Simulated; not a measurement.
# CH6ClSi2: results and run times by method

CH6ClSi2 (SMILES C[SiH][SiH2]Cl) has 10 atoms, and is taken here as neutral and with spin multiplicity 2. A run at the r²SCAN-D4/def2-SVP level (98 basis functions) took 2.0 s, on 2 threads of an Intel Xeon 6975P-C (Granite Rapids). Every run below took under ten seconds.

Neighbour distances include: Si–Cl 2.05 Å, Si–Si 2.28 Å, Si–C 1.91 Å, Si–H 1.47 Å. Single points, computed with an electronic-structure code. Settings: unrestricted. Each one ran with 2 threads of an Intel Xeon 6975P-C (Granite Rapids).

| Method | Basis | Energy (hartree) | Wall time | Notes |
| --- | --- | --- | --- | --- |
| r²SCAN-D4 | def2-SVP (98 functions) | −1080.44078 | 2.0 s | no search from other starts |
| HF | STO-3G (38 functions) | −1066.71906 | 0.20 s |  |

No cost ratio is given, since the runs differ in settings.

The r²SCAN-D4/def2-SVP run was launched with `dft run input.yaml --threads 2 --pin off --max-ram 4350MiB --events-out events.jsonl --progress --plain --runs-dir runs`.

Each time is the wall time of a single run on a host shared with other jobs, which makes it rough. The program was a development build of December 2026, and later builds may differ in speed. Unless noted, its times include a search for a lower state from other starts. Results belong to these settings; their convergence is not shown here.
